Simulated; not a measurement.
# The cost of calculations on MgAl95N96

The system is a supercell of composition MgAl95N96. A run at the HSE06 level (192 atoms, 1×1×1 shifted k mesh) took 2.7 min, on one NVIDIA GB200 GPU and 8 threads of an Arm Neoverse V2. Every run below took under five minutes.

Cell: 192 atoms, edges of 12.455, 16.180 and 9.967 Å, angles of 90°, 10.46 Å³ per atom. Single point with forces, populations and analysis of states, computed with an electronic-structure code. Settings: plane waves to 420 eV with PAW; a 1×1×1 shifted k mesh; spin-polarised; symmetry off. HSE06 took 2.7 min on one NVIDIA GB200 GPU and 8 threads of an Arm Neoverse V2. Result: gap 0.65 eV, largest force 0.873 eV/Å, net moment 1.00 μB.

The forces show that the atoms are well away from equilibrium.

Starting cell: 192 atoms, edges of 12.455, 16.180 and 9.967 Å, angles of 90°, 10.46 Å³ per atom. Its atoms' positions may differ from those above. Relaxation of the atoms, computed with an electronic-structure code. Further output: populations. Settings: plane waves to 420 eV with PAW; a 1×1×1 shifted k mesh; spin-polarised; symmetry off. PBEsol took 15 s on one NVIDIA GB200 GPU and 8 threads of an Arm Neoverse V2. Result: gap 0.08 eV, net moment 1.00 μB.

The HSE06 run was launched with `dft run in.yaml --threads 8 --pin off --max-ram 118750MiB --runs-dir r --events-out ev --progress --plain --backend cuda --devices 0, --max-vram 170GiB`.

Times are wall-clock times, each measured once on a shared host, where other jobs can slow it. Other jobs may have used the GPU too. The times of the program are those of a development build of December 2026. With spin, its times can include a search for a lower state. Gaps lie between the cell's highest filled and lowest empty level on the k mesh. Results belong to these settings; their convergence is not shown here.
